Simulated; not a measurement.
# BSi2H2ClF2: results and run times by method

BSi2H2ClF2 (SMILES B[Si](Cl)=[Si](F)F) has 8 atoms, and is taken here as neutral and with spin multiplicity 1. A run at the r²SCAN-D4/def2-SVP level (106 basis functions) took 1.5 s, on 2 threads of an Intel Xeon 6975P-C (Granite Rapids). Every run below took under ten seconds.

Neighbour distances include: Si–Cl 2.06 Å, Si–Si 2.24 Å, Si–F 1.61 to 1.62 Å, B–Si 1.91 Å. Single points, computed with an electronic-structure code. Each one ran with 2 threads of an Intel Xeon 6975P-C (Granite Rapids).

| Method | Basis | Energy (hartree) | HOMO–LUMO gap (eV) | Wall time | Notes |
| --- | --- | --- | --- | --- | --- |
| r²SCAN-D4 | def2-SVP (106 functions) | −1264.30291 | 1.56 | 1.5 s | no search from other starts |
| HF | STO-3G (44 functions) | −1247.39475 | – | 0.24 s |  |

No cost ratio is given, since the runs differ in settings.

The r²SCAN-D4/def2-SVP run was launched with `dft run input.yaml --threads 2 --pin off --max-ram 4350MiB --events-out events.jsonl --progress --plain --runs-dir runs`.

Each time is the wall time of a single run on a shared host, where other jobs can slow it. The program was a development build of December 2026, and later builds may differ in speed. Unless noted, its times include a search for a lower state from other starts. The results hold for the settings shown, and need not be converged.
